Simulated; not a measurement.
# Li8 at 6 levels of theory: results, times and hardware

Li8 has 8 atoms, and is taken here with a charge of +1 and with spin multiplicity 2. A run at the CCSD(T)/def2-TZVPP level (152 basis functions) took 95 s, on 4 threads of an Arm Neoverse V1, building on an earlier run.

Neighbour distances: Li–Li 2.67 to 3.19 Å. Single points, run with an electronic-structure code. Settings: unrestricted; no search from other starts; started from an earlier run. Each run used 4 threads of an Arm Neoverse V1.

| Method | Basis | Energy (hartree) | Correlation energy (hartree) | Wall time | Notes |
| --- | --- | --- | --- | --- | --- |
| PBE | def2-TZVP (112 functions) | −59.81106 | – | 2.0 s | also forces |
| r²SCAN | def2-TZVP (112 functions) | −59.94653 | – | 4.8 s |  |
| PBE0 | def2-TZVP (112 functions) | −59.84440 | – | 2.5 s |  |
| r²SCANh | def2-TZVP (112 functions) | −59.94462 | – | 9.5 s |  |
| B2PLYP | def2-TZVP (112 functions) | −59.91361 | – | 2.9 s | no frozen orbitals |
| CCSD(T) | def2-TZVPP (152 functions) | −59.85711 | −0.40915 | 95 s | no frozen orbitals |

No ratio to PBE/def2-TZVP is drawn for the higher levels, since the runs differ in settings. ⟨S²⟩ of the unrestricted determinant reaches 1.72, against 0.75 for a pure spin state. The T1 diagnostic reaches 0.079, so coupled cluster is less dependable here than usual.

The CCSD(T)/def2-TZVPP run was launched with `dft run in.yaml --threads 4 --pin off --events-out ev --progress --plain --max-ram 3916MiB`.

Times are wall-clock times, each measured once on a host shared with other jobs, which makes it rough. The times of the program are those of a development build of December 2026. The results hold for the settings shown, and need not be converged.
